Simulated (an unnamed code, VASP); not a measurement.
# Sr2PbSe3 at 2 levels of theory: results, times and hardware

The system is a crystal of composition Sr2PbSe3. A relaxation of cell and atoms at the r²SCAN+rVV10 level (6 atoms, 6×6×4 k mesh) finished in 2.2 min in the unnamed code, on 2 threads of an Intel Xeon Platinum 8488C (Sapphire Rapids).

Starting cell: 6 atoms, space group P-4m2, edges of 4.296, 4.296 and 9.173 Å, angles of 90°, 28.22 Å³ per atom. Relaxation of cell and atoms, run with the unnamed code. Settings: plane waves to 500 eV with PAW; a 6×6×4 k mesh; no spin polarisation. r²SCAN+rVV10 took 2.2 min on 2 threads of an Intel Xeon Platinum 8488C (Sapphire Rapids). Result: relaxed volume 29.12 Å³/atom, gap 0.50 eV.

The cell is the same as at the start above. Single point with forces and stress, run with VASP 6.6.1. Settings: plane waves to 520 eV with PAW (Pb_d, Se, Sr_sv); a 6×6×2 k mesh; no spin polarisation; PBEsol, with 1 MPI rank on an Intel Xeon 6975P-C (Granite Rapids). Result: gap 0.13 eV, pressure 0.2 GPa, largest force 0.014 eV/Å.

The r²SCAN+rVV10 run was launched with `dft run input.yaml --threads 2 --pin off --max-ram 2211MiB --backend cpu --events-out ev --progress --plain --runs-dir out`.

Times are wall-clock times, each measured once on a shared host, where other jobs can slow it. The unnamed code was a development build of December 2026, and later builds may differ in speed. Gaps are read on the k mesh, which can miss the band edges. The results hold for the settings shown, and need not be converged.
